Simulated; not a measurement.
# How long does PBE0 take for CH5OSb?

CH5OSb has 8 atoms, and is taken here with a charge of +1 and with spin multiplicity 2. A run at the PBE0-D4/def2-TZVP level (142 basis functions) finished in 2.8 s, on 4 threads of an Arm Neoverse V1, building on an earlier run.

Neighbour distances: Sb–O 1.97 Å, C–O 1.40 Å, Sb–H 1.71 to 1.72 Å, C–H 1.09 to 1.10 Å. Single points, run with an electronic-structure code. Settings: def2-TZVP (142 functions); unrestricted; no search from other starts; core potential; started from an earlier run. Hardware for each run: 4 threads of an Arm Neoverse V1.

| Method | Energy (hartree) | Wall time |
| --- | --- | --- |
| PBE-D4 | −356.14573 | 1.9 s |
| r²SCAN-D4 | −356.31169 | 3.9 s |
| PBE0-D4 | −356.15271 | 2.8 s |

No ratio to PBE-D4 is drawn for r²SCAN-D4 or PBE0-D4, because of a start from an earlier run.

The PBE0-D4 run was launched with `dft run in.yaml --threads 4 --pin off --events-out ev --progress --plain --max-ram 3916MiB`.

Each time is the wall time of a single run on a shared host, where other jobs can slow it. The times of the program are those of a development build of December 2026. Results belong to these settings; their convergence is not shown here.
